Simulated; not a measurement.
# SiNH8OF at 2 levels of theory: results, times and hardware

SiNH8OF has 12 atoms, and is taken here as neutral and with spin multiplicity 1. A run at the PBE0-D4/def2-SVP level (100 basis functions) needed 99 s, on 4 threads of an AMD EPYC.

Neighbour distances at the start include: Si–O 1.75 Å, Si–H 1.49 to 1.50 Å, F–H 0.93 Å, O–H 0.98 Å. No bond of normal length joins SiH4O, HF and NH3, which come within 1.84 Å. Geometry optimisation, computed with an electronic-structure code. Settings: def2-SVP (100 functions). PBE-D4 took 63 s on 2 threads of an Intel Xeon Platinum 8375C (Ice Lake). Result: energy −523.48889 hartree, dipole 2.06 D.

Another geometry was used too. Neighbour distances include: Si–F 2.01 Å, Si–O 1.72 Å, Si–H 1.49 to 1.54 Å, O–H 0.96 Å. No bond of normal length joins SiH4OF and NH4, which come within 1.44 Å. The geometry need not be a minimum. Single point with forces, run with an electronic-structure code. Settings: def2-SVP (100 functions); no search from other starts. PBE0-D4 took 99 s on 4 threads of an AMD EPYC. Result: energy −523.52925 hartree.

The PBE0-D4 run was launched with `dft run in.yaml --threads 4 --pin off --events-out ev --progress --plain --max-ram 9574MiB`.

Each time is the wall time of a single run on a shared host, where other jobs can slow it. The times of the program are those of a development build of December 2026. Unless noted, its times include a search for a lower state from other starts. Results belong to these settings; their convergence is not shown here.
